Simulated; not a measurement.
# How long does CCSD(T) take for C2H5FGeO?

C2H5FGeO (SMILES F[CH]1O[CH2][GeH2]1) has 10 atoms, and is taken here as neutral and with spin multiplicity 1. A run at the CCSD(T)/def2-TZVPP level (242 basis functions) needed 4.4 min, on 4 threads of an Arm Neoverse V1. Every run below took under five minutes.

Neighbour distances include: Ge–C 1.98 to 2.00 Å, C–F 1.38 Å, C–O 1.39 to 1.44 Å, Ge–H 1.54 Å. Single points, computed with an electronic-structure code. Each one ran with 4 threads of an Arm Neoverse V1.

| Method | Basis | Energy (hartree) | Correlation energy (hartree) | HOMO–LUMO gap (eV) | Dipole (D) | Wall time | Notes |
| --- | --- | --- | --- | --- | --- | --- | --- |
| PBE-D4 | def2-TZVPP (242 functions) | −2330.75839 | – | 5.53 | 2.14 | 2.9 s | also forces |
| r²SCAN-D4 | def2-TZVPP (242 functions) | −2331.21007 | – | 6.07 | 2.26 | 6.0 s | also forces |
| B3LYP-D4 | def2-TZVPP (242 functions) | −2331.40217 | – | 7.26 | 2.41 | 5.5 s | also forces |
| PBE0-D4 | def2-TZVPP (242 functions) | −2330.81722 | – | 7.73 | – | 3.7 s |  |
| ωB97X-V | def2-TZVPP (242 functions) | −2331.07346 | – | 12.08 | – | 9.0 s |  |
| B2PLYP | def2-TZVPP (242 functions) | −2330.79823 | – | – | – | 7.0 s | 13 frozen orbitals |
| MP2 | def2-QZVPP (467 functions) | −2329.81268 | −1.40199 | – | – | 29 s | 13 frozen orbitals |
| CCSD(T) | def2-TZVPP (242 functions) | −2329.49614 | −1.13871 | – | – | 4.4 min | 13 frozen orbitals |

At the same numerical settings on the same kind of machine, r²SCAN-D4/def2-TZVPP took about 2.1 times as long as PBE-D4/def2-TZVPP, and B3LYP-D4/def2-TZVPP about 1.9 times. No ratio to PBE-D4/def2-TZVPP is drawn for the other higher levels, since the runs differ in settings.

The CCSD(T)/def2-TZVPP run was launched with `dft run in.yaml --threads 4 --pin off --events-out ev --progress --plain --max-ram 10444MiB`.

Times are wall-clock times, each measured once on a host shared with other jobs, which makes it rough. The program was a development build of December 2026, and later builds may differ in speed. Unless noted, its times include a search for a lower state from other starts. The results hold for the settings shown, and need not be converged.
